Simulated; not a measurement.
# ZrSb4S3: results and run times by method

The system is a crystal of composition ZrSb4S3. A run at the r²SCAN level (8 atoms, 12×12×12 k mesh) finished in 5.0 min, on 1 thread of an Arm Neoverse V1. Every run below took under ten minutes.

Cell: 8 atoms, space group R-3m, edges of 18.159 Å, angles of 11.8°, 27.40 Å³ per atom. Single points with forces and stress, run with an electronic-structure code. Settings: a 12×12×12 k mesh; no spin polarisation. Each one ran with 1 thread of an Arm Neoverse V1.

| Method | Basis | Gap (eV) | Pressure (GPa) | Largest force (eV/Å) | Wall time | Notes |
| --- | --- | --- | --- | --- | --- | --- |
| PBE | PAW, 420 eV | none | 0.0 | 0.009 | 9.8 min | also bands on a path, DOS, Bader charges, populations and fields on a grid |
| r²SCAN | PAW, 500 eV | none | −0.7 | 0.320 | 5.0 min |  |

No ratio is drawn from the two times, since the runs differ in settings.

The r²SCAN run was launched with `dft run input.yaml --threads 1 --pin off --max-ram 2560MiB --backend cpu --events-out ev --progress --plain --runs-dir out`.

Times are wall-clock times, each measured once on a shared host, where other jobs can slow it. The program was a development build of December 2026, and later builds may differ in speed. Results belong to these settings; their convergence is not shown here.
